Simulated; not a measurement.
# WH4O2F4: results and run times by method

WH4O2F4 has 11 atoms, and is taken here as neutral and with spin multiplicity 1. A geometry optimisation at the B3LYP-D4/def2-SVP level (136 basis functions) needed 47 s, on 4 threads of an Arm Neoverse V1.

Neighbour distances at the start: W–F 1.86 to 1.89 Å, W–O 1.87 Å, W–H 1.70 Å, O–H 0.97 to 0.99 Å. No bond of normal length joins WH2OF4 and H2O, which come within 2.13 Å. Geometry optimisation, run with an electronic-structure code. Settings: def2-SVP (136 functions); core potential. B3LYP-D4 took 47 s on 4 threads of an Arm Neoverse V1. Result: energy −619.13607 hartree, dipole 4.58 D.

Neighbour distances at the start: W–F 1.89 to 1.90 Å, W–O 1.90 Å, W–H 1.72 Å, O–H 0.98 to 0.99 Å. No bond of normal length joins WH2OF4 and H2O, which come within 1.87 Å. Geometry optimisation, run with an electronic-structure code. Settings: def2-SVP (136 functions); core potential. revPBE took 9.9 s on 4 threads of an AMD EPYC 9R45 (Zen 5). Result: energy −618.99129 hartree, dipole 5.70 D.

The B3LYP-D4 run was launched with `dft run input.yaml --threads 4 --pin off --max-ram 5120MiB --backend cpu --events-out ev --progress --plain --runs-dir out`.

Times are wall-clock times, each measured once on a shared host, where other jobs can slow it. The times of the program are those of a development build of December 2026. Unless noted, its times include a search for a lower state from other starts. The results hold for the settings shown, and need not be converged.
